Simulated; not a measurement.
# What PBE and CCSDT(Q) cost for GaBN

GaBN has 3 atoms, and is taken here with a charge of +1 and with spin multiplicity 3, which need not be its ground state. A run at the CCSDT(Q)/cc-pVDZ level (55 basis functions) took 73 s, on 1 thread of an Arm Neoverse V1. Every run below took under five minutes.

Neighbour distances: Ga–N 1.80 Å, Ga–B 1.91 Å. Single points, computed with an electronic-structure code.

| Method | Basis | Energy (hartree) | Correlation energy (hartree) | Wall time | Hardware | Notes |
| --- | --- | --- | --- | --- | --- | --- |
| PBE | cc-pVDZ (55 functions) | −2003.43935 | – | 17 s | 1 thread, Arm Neoverse V1 | unrestricted |
| r²SCAN | cc-pVDZ (55 functions) | −2003.77598 | – | 49 s | 1 thread, Arm Neoverse V1 | unrestricted |
| HF | cc-pVDZ (55 functions) | −2001.86416 | – | 8.5 s | 1 thread, Arm Neoverse V1 | unrestricted |
| B3LYP | cc-pVDZ (55 functions) | −2003.88136 | – | 17 s | 1 thread, Arm Neoverse V1 | unrestricted |
| PBE0 | cc-pVDZ (55 functions) | −2003.47888 | – | 17 s | 1 thread, Arm Neoverse V1 | unrestricted |
| ωB97M-V | cc-pVDZ (55 functions) | −2003.69735 | – | 68 s | 1 thread, Arm Neoverse V1 | unrestricted |
| B2PLYP | cc-pVDZ (55 functions) | −2003.33414 | – | 26 s | 1 thread, Arm Neoverse V1 | 16 frozen orbitals; unrestricted |
| RPA@PBE | cc-pVDZ (55 functions) | −2002.18491 | −0.41877 | 21 s | 1 thread, Arm Neoverse V1 | 16 frozen orbitals; unrestricted |
| CCSD(T) | cc-pVDZ (55 functions) | −2002.08952 | −0.26285 | 53 s | 1 thread, Arm Neoverse V1 | 11 frozen orbitals; restricted open-shell; also forces |
| CCSD(T) | def2-TZVPP (110 functions) | −2002.16475 | −0.28596 | 17 s | 1 × NVIDIA H100 + 2 threads, AMD EPYC 7R13 (Zen 3) | 16 frozen orbitals; restricted open-shell |
| CCSDT(Q) | cc-pVDZ (55 functions) | −2002.06907 | −0.24239 | 73 s | 1 thread, Arm Neoverse V1 | 16 frozen orbitals; restricted open-shell |

No ratio to PBE/cc-pVDZ is drawn for the higher levels, because of different hardware or settings or searches for a lower state. ⟨S²⟩ of the unrestricted determinant reaches 2.93, against 2.00 for a pure spin state.

The CCSDT(Q)/cc-pVDZ run was launched with `dft run in.yaml --threads 1 --pin off --events-out ev --progress --plain --max-ram 2393MiB`.

Times are wall-clock times, each measured once on a host shared with other jobs, which makes it rough. Other jobs may have used the GPU too. The program was a development build of December 2026, and later builds may differ in speed. Unless noted, its times include a search for a lower state from other starts. The results hold for the settings shown, and need not be converged.
